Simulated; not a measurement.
What PBE and PBE0 cost for C4H20N4NiO2

C4H20N4NiO2 has 31 atoms, and is taken here with a charge of +3 and with spin multiplicity 2. A run at the PBE0-D3(BJ)/def2-TZVP level (475 basis functions) finished in 7.0 s, on one NVIDIA H100 GPU and 2 threads of an AMD EPYC 7R13 (Zen 3). Every run below took under ten seconds.

Neighbour distances include: Ni–O 2.20 Å, Ni–N 2.11 Å, C–N 1.49 Å, C–C 1.52 Å. Single points, computed with an electronic-structure code. Settings: def2-TZVP (475 functions); unrestricted; no search from other starts; density fitting. Each run used one NVIDIA H100 GPU and 2 threads of an AMD EPYC 7R13 (Zen 3).

Method       Energy (hartree)  Wall time  Notes
PBE-D4       −2040.63945       6.5 s      started from an earlier run
r²SCAN-D4    −2041.20378       8.0 s      started from an earlier run
PBE0-D3(BJ)  −2040.65224       7.0 s

No ratio to PBE-D4 is drawn for r²SCAN-D4 or PBE0-D3(BJ), because of different settings or a start from an earlier run. ⟨S²⟩ of the unrestricted determinant reaches 0.93, against 0.75 for a pure spin state. A busy host probably lengthened the runs of PBE-D4 and r²SCAN-D4.

The PBE0-D3(BJ) run was launched with:
    dft run in.yaml --threads 2 --pin off --events-out ev --progress --plain --max-ram 22528MiB --backend cuda --devices 0, --max-vram 18GiB

Times are wall-clock times, each measured once on a host shared with other jobs, which makes it rough. Other jobs may have used the GPU too. The times of the program are those of a development build of December 2026. The results hold for the settings shown, and need not be converged.
